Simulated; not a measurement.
# CH2B at 2 levels of theory: results, times and hardware

CH2B (SMILES [BH2-]=[C]) has 4 atoms, and is taken here with a charge of −1 and with spin multiplicity 3, which need not be its ground state. A run at the r²SCAN-D4/def2-SVPD level (56 basis functions) took 4.5 s, on 1 thread of an AMD EPYC (Zen 3). Every run below took under ten seconds.

Neighbour distances: B–C 1.52 Å, B–H 1.25 to 1.26 Å. Single points, run with an electronic-structure code. Settings: unrestricted. Each one ran with 1 thread of an AMD EPYC (Zen 3).

| Method | Basis | Energy (hartree) | Wall time | Notes |
| --- | --- | --- | --- | --- |
| r²SCAN-D4 | def2-SVPD (56 functions) | −63.89611 | 4.5 s | no search from other starts |
| HF | STO-3G (12 functions) | −62.58954 | 0.58 s |  |

No ratio is drawn from the two times, since the runs differ in settings. ⟨S²⟩ of the unrestricted determinant reaches 2.59, against 2.00 for a pure spin state.

The r²SCAN-D4/def2-SVPD run was launched with `dft run input.yaml --threads 1 --pin off --max-ram 2610MiB --events-out events.jsonl --progress --plain --runs-dir runs`.

Each time is the wall time of a single run on a shared host, where other jobs can slow it. The times of the program are those of a development build of December 2026. Unless noted, its times include a search for a lower state from other starts. Results belong to these settings; their convergence is not shown here.
